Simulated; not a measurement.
# SbOBr at 6 levels of theory: results, times and hardware

The system is a crystal of composition SbOBr. A run at the HSE06 level (6 atoms, 4×4×2 k mesh) finished in 36 s, on 4 threads of an Arm Neoverse V2. Every run below took under a minute.

Cell: 6 atoms, space group P4/nmm, edges of 3.804, 3.804 and 8.205 Å, angles of 90°, 19.79 Å³ per atom. Single points with forces and stress, computed with an electronic-structure code. Settings: no spin polarisation.
- PBE (plane waves to 420 eV with PAW; 6×6×4 mesh; also bands on a path): 3.6 s on 4 threads of an Arm Neoverse V2; gap 1.56 eV, pressure 3.7 GPa, largest force 0.372 eV/Å
- r²SCAN (plane waves to 500 eV with PAW; 4×4×2 mesh; also fields on a grid): 7.6 s on 4 threads of an Intel Xeon at 2.5 GHz (Skylake/Cascade Lake); gap 1.98 eV, pressure 1.1 GPa, largest force 0.028 eV/Å
- HF (plane waves to 420 eV with PAW; 4×4×2 mesh; also bands on a path): 41 s on 4 threads of an Arm Neoverse V2; gap 8.45 eV, pressure 2.7 GPa, largest force 0.917 eV/Å
- HSE06 (plane waves to 420 eV with PAW; 4×4×2 mesh; also bands on a path): 36 s on 4 threads of an Arm Neoverse V2; gap 2.48 eV, pressure 0.1 GPa, largest force 0.137 eV/Å
- PBE0 (plane waves to 420 eV with PAW; 4×4×2 mesh; also bands on a path and fields on a grid): 38 s on 4 threads of an Arm Neoverse V2; gap 3.17 eV, pressure 0.1 GPa, largest force 0.145 eV/Å

On like hardware and at like settings, HSE06 took about 0.88 times as long as HF. A ratio under one can come from fewer iterations or a quieter host. No ratio to HF is drawn for PBE0, since the runs differ in settings.

Starting cell: 6 atoms, space group P4/nmm, edges of 3.793, 3.793 and 8.405 Å, angles of 90°, 20.15 Å³ per atom. Relaxation of cell and atoms, run with an electronic-structure code. Further output: fields on a grid. Settings: plane waves to 500 eV with PAW; a 6×6×4 k mesh; no spin polarisation. r²SCAN+rVV10 took 50 s on 2 threads of an AMD EPYC 7R13 (Zen 3). Result: relaxed volume 19.79 Å³/atom, gap 1.81 eV.

The HSE06 run was launched with `dft run input.yaml --threads 4 --pin off --max-ram 5529MiB --backend cpu --events-out ev --progress --plain --runs-dir out`.

Each time is the wall time of a single run on a host shared with other jobs, which makes it rough. The program was a development build of December 2026, and later builds may differ in speed. Gaps are read on the k mesh, which can miss the band edges. The results hold for the settings shown, and need not be converged.
